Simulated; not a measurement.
# C2H6BF2N at 8 levels of theory: results, times and hardware

C2H6BF2N (SMILES BCC(N)(F)F) has 12 atoms, and is taken here as neutral and with spin multiplicity 1. A run at the CCSD(T)/def2-TZVPP level (270 basis functions) finished in 3.5 min, on 4 threads of an AMD EPYC 9R14 (Zen 4).

Neighbour distances include: C–F 1.36 Å, C–N 1.42 Å, C–C 1.52 Å, B–C 1.56 Å. Single points, run with an electronic-structure code. Each one ran with 4 threads of an AMD EPYC 9R14 (Zen 4).

| Method | Basis | Energy (hartree) | Correlation energy (hartree) | HOMO–LUMO gap (eV) | Dipole (D) | Wall time | Notes |
| --- | --- | --- | --- | --- | --- | --- | --- |
| PBE-D4 | def2-TZVPP (270 functions) | −358.84810 | – | 3.75 | 3.37 | 2.7 s | also forces |
| r²SCAN-D4 | def2-TZVPP (270 functions) | −359.07342 | – | 4.50 | 3.46 | 4.4 s | also forces |
| PBE0-D4 | def2-TZVPP (270 functions) | −358.86992 | – | 6.32 | – | 2.7 s |  |
| ωB97M-V | def2-TZVPP (270 functions) | −359.12896 | – | 10.66 | 3.51 | 7.5 s | also forces |
| ωB97X-V | def2-TZVPP (270 functions) | −359.14125 | – | 11.05 | – | 6.0 s |  |
| B2PLYP | def2-TZVPP (270 functions) | −359.00002 | – | – | – | 3.9 s | 6 frozen orbitals |
| MP2 | def2-QZVPP (522 functions) | −358.63408 | −1.23384 | – | – | 19 s | 6 frozen orbitals |
| CCSD(T) | def2-TZVPP (270 functions) | −358.60391 | −1.21960 | – | – | 3.5 min | 6 frozen orbitals |

At the same numerical settings on the same kind of machine, r²SCAN-D4/def2-TZVPP took about 1.6 times as long as PBE-D4/def2-TZVPP, and ωB97M-V/def2-TZVPP about 2.8 times. No ratio to PBE-D4/def2-TZVPP is drawn for the other higher levels, since the runs differ in settings.

The CCSD(T)/def2-TZVPP run was launched with `dft run in.yaml --threads 4 --pin off --events-out ev --progress --plain --max-ram 10444MiB`.

Each time is the wall time of a single run on a shared host, where other jobs can slow it. The program was a development build of December 2026, and later builds may differ in speed. Unless noted, its times include a search for a lower state from other starts. The results hold for the settings shown, and need not be converged.
